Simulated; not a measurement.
# Ca15Sn8: results and run times by method

The system is a supercell of composition Ca15Sn8 with a charge of −2 per cell. A run at the r²SCAN level (23 atoms, 3×3×3 k mesh) needed 2.3 min, on 4 threads of an Arm Neoverse V1.

Starting cell: 23 atoms, edges of 10.820, 12.430 and 9.422 Å, angles of 57.4°, 75.4° and 47.2°, 33.46 Å³ per atom. Relaxation of the atoms, computed with an electronic-structure code. Further output: populations and field gradients. Settings: plane waves to 420 eV with PAW; a 3×3×3 k mesh; no spin polarisation. PBE took 3.2 min on 4 threads of an Arm Neoverse V1. Result: gap 0.17 eV.

Cell: 23 atoms, edges of 10.820, 12.430 and 9.422 Å, angles of 57.4°, 75.4° and 47.2°, 33.46 Å³ per atom. Its atoms' positions may differ from those above. Single point with forces, stress, populations and field gradients, run with an electronic-structure code. Settings: plane waves to 500 eV with PAW; a 3×3×3 k mesh; no spin polarisation. r²SCAN took 2.3 min on 4 threads of an Arm Neoverse V1. Result: gap 0.39 eV, largest force 0.063 eV/Å.

The r²SCAN run was launched with `dft run input.yaml --threads 4 --pin off --max-ram 8192MiB --backend cpu --events-out ev --progress --plain --runs-dir out`.

Each time is the wall time of a single run on a shared host, where other jobs can slow it. The program was a development build of December 2026, and later builds may differ in speed. Gaps lie between the cell's highest filled and lowest empty level on the k mesh. Results belong to these settings; their convergence is not shown here.
